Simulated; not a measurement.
# What HF and r²SCAN cost for GaBGeH3Cl

GaBGeH3Cl has 7 atoms, and is taken here as neutral and with spin multiplicity 1. A run at the r²SCAN-D4/def2-SVP level (111 basis functions) took 2.4 s, on 2 threads of an Intel Xeon Platinum 8259CL (Cascade Lake).

Neighbour distances include: Ga–Ge 2.78 Å, Ge–Cl 2.47 Å, Ga–Cl 2.38 Å, B–Ge 2.02 Å. Single points, run with an electronic-structure code. Each one ran with 2 threads of an Intel Xeon Platinum 8259CL (Cascade Lake).

| Method | Basis | Energy (hartree) | HOMO–LUMO gap (eV) | Wall time | Notes |
| --- | --- | --- | --- | --- | --- |
| r²SCAN-D4 | def2-SVP (111 functions) | −4487.99007 | 1.86 | 2.4 s | no search from other starts |
| HF | STO-3G (53 functions) | −4433.25741 | – | 4.8 s |  |

No ratio is drawn from the two times, since the runs differ in settings.

The r²SCAN-D4/def2-SVP run was launched with `dft run input.yaml --threads 2 --pin off --max-ram 4350MiB --events-out events.jsonl --progress --plain --runs-dir runs`.

Each time is the wall time of a single run on a host shared with other jobs, which makes it rough. The program was a development build of December 2026, and later builds may differ in speed. Unless noted, its times include a search for a lower state from other starts. Results belong to these settings; their convergence is not shown here.
